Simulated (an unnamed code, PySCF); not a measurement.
# What r²SCAN cost for C6H7BF2

C6H7BF2 (SMILES FB(F)C12C3CC1C2C3) has 16 atoms, and is taken here as neutral and with spin multiplicity 1.

Neighbour distances: B–F 1.33 Å, C–C 1.49 to 1.56 Å, B–C 1.52 Å, C–H 1.08 to 1.09 Å. Single points, computed with the unnamed code. Hardware for each run: 4 threads of an Arm Neoverse V1.

| Method | Basis | Energy (hartree) | Wall time | Notes |
| --- | --- | --- | --- | --- |
| r²SCAN-D4 | def2-SVP (161 functions) | −456.85513 | 2.5 s | no search from other starts |
| HF | STO-3G (52 functions) | −449.02476 | 0.24 s |  |

No ratio is drawn from the two times, since the runs differ in settings.

Neighbour distances: B–F 1.33 Å, C–C 1.49 to 1.56 Å, B–C 1.52 Å, C–H 1.08 to 1.09 Å. NMR calculation with field gradients, run with PySCF 2.14.0 (with in-house routines). Settings: pcSseg-1 (188 functions); density fitting; PBE0. Result: mean C shielding 150.5 ppm, mean H shielding 29.45 ppm, HOMO–LUMO gap 7.77 eV.

The r²SCAN-D4/def2-SVP run was launched with `dft run input.yaml --threads 4 --pin off --max-ram 7830MiB --events-out events.jsonl --progress --plain --runs-dir runs`.

Times are wall-clock times, each measured once on a host shared with other jobs, which makes it rough. The unnamed code was a development build of December 2026, and later builds may differ in speed. Unless noted, its times include a search for a lower state from other starts. The results hold for the settings shown, and need not be converged.
